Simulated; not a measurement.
# C4H11NSi at 3 levels of theory: results, times and hardware

C4H11NSi (SMILES C#N.C[SiH](C)C) has 17 atoms, and is taken here as neutral and with spin multiplicity 1. A geometry optimisation at the PBE0-D4/def2-TZVP level (258 basis functions) needed 94 s, on 4 threads of an Intel Xeon at 2.7 GHz.

Neighbour distances at the start: Si–C 1.89 Å, C–N 1.17 Å, Si–H 1.52 Å, C–H 1.09 to 1.11 Å. No bond of normal length joins CHN and C3H10Si, which come within 2.08 Å. Geometry optimisations, run with an electronic-structure code. Each run used 4 threads of an Intel Xeon at 2.7 GHz.

| Method | Basis | Energy (hartree) | Dipole (D) | Wall time |
| --- | --- | --- | --- | --- |
| PBE-D4 | def2-SVP (143 functions) | −502.59452 | 3.09 | 14 s |
| HF | 6-31G* (116 functions) | −501.24366 | 2.67 | 47 s |
| PBE0-D4 | def2-TZVP (258 functions) | −502.99643 | 3.44 | 94 s |

No ratio to PBE-D4/def2-SVP is drawn for PBE0-D4/def2-TZVP, since the runs differ in settings.

The PBE0-D4/def2-TZVP run was launched with `dft run input.yaml --threads 4 --pin off --max-ram 10240MiB --backend cpu --events-out ev --progress --plain --runs-dir out`.

Each time is the wall time of a single run on a host shared with other jobs, which makes it rough. The times of the program are those of a development build of December 2026. Unless noted, its times include a search for a lower state from other starts. The results hold for the settings shown, and need not be converged.
